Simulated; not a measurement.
How long does r²SCAN take for C2H5AlGe?

C2H5AlGe has 9 atoms, and is taken here as neutral and with spin multiplicity 1. A run at the r²SCAN-D4/def2-SVP level (103 basis functions) finished in 3.3 s, on 2 threads of an Intel Xeon at 2.5 GHz (Skylake/Cascade Lake).

Neighbour distances include: Ge–C 1.84 Å, Al–C 2.00 to 2.21 Å, C–C 1.53 Å, Al–H 1.55 Å. Single points, run with an electronic-structure code. Each run used 2 threads of an Intel Xeon at 2.5 GHz (Skylake/Cascade Lake).

Method     Basis                     Energy (hartree)  HOMO–LUMO gap (eV)  Wall time  Notes
r²SCAN-D4  def2-SVP (103 functions)  −2398.09573       1.56                3.3 s      no search from other starts
HF         STO-3G (42 functions)     −2368.36654       –                   0.55 s

No ratio is drawn from the two times, since the runs differ in settings.

The r²SCAN-D4/def2-SVP run was launched with:
    dft run input.yaml --threads 2 --pin off --max-ram 4350MiB --events-out events.jsonl --progress --plain --runs-dir runs

Each time is the wall time of a single run on a shared host, where other jobs can slow it. The program was a development build of December 2026, and later builds may differ in speed. Unless noted, its times include a search for a lower state from other starts. The results hold for the settings shown, and need not be converged.
